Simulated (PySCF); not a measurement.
# Timings for C5H15ClSi3: revPBE and PBE0

C5H15ClSi3 (SMILES C[SiH]1C[SiH](C)C[SiH](Cl)C1) has 24 atoms, and is taken here as neutral and with spin multiplicity 1. An NMR calculation at the PBE0/pcSseg-1 level (256 basis functions) needed 50 s in PySCF, on 1 thread of an Arm Neoverse V2. Every run below took under a minute.

Neighbour distances: Si–Cl 2.03 Å, Si–C 1.90 to 1.91 Å, Si–H 1.47 to 1.48 Å, C–H 1.09 Å. NMR calculations, run with PySCF 2.14.0 (with in-house routines). Settings: pcSseg-1 (256 functions); density fitting. Hardware for each run: 1 thread of an Arm Neoverse V2.
- revPBE (continuum solvent, methanol): 39 s; mean C shielding 182.2 ppm, mean H shielding 30.58 ppm, HOMO–LUMO gap 6.62 eV
- PBE0: 50 s; mean C shielding 186.5 ppm, mean H shielding 30.66 ppm, HOMO–LUMO gap 8.69 eV

No ratio is drawn from the two times, since the runs differ in settings.

Times are wall-clock times, each measured once on a shared host, where other jobs can slow it. The results hold for the settings shown, and need not be converged.
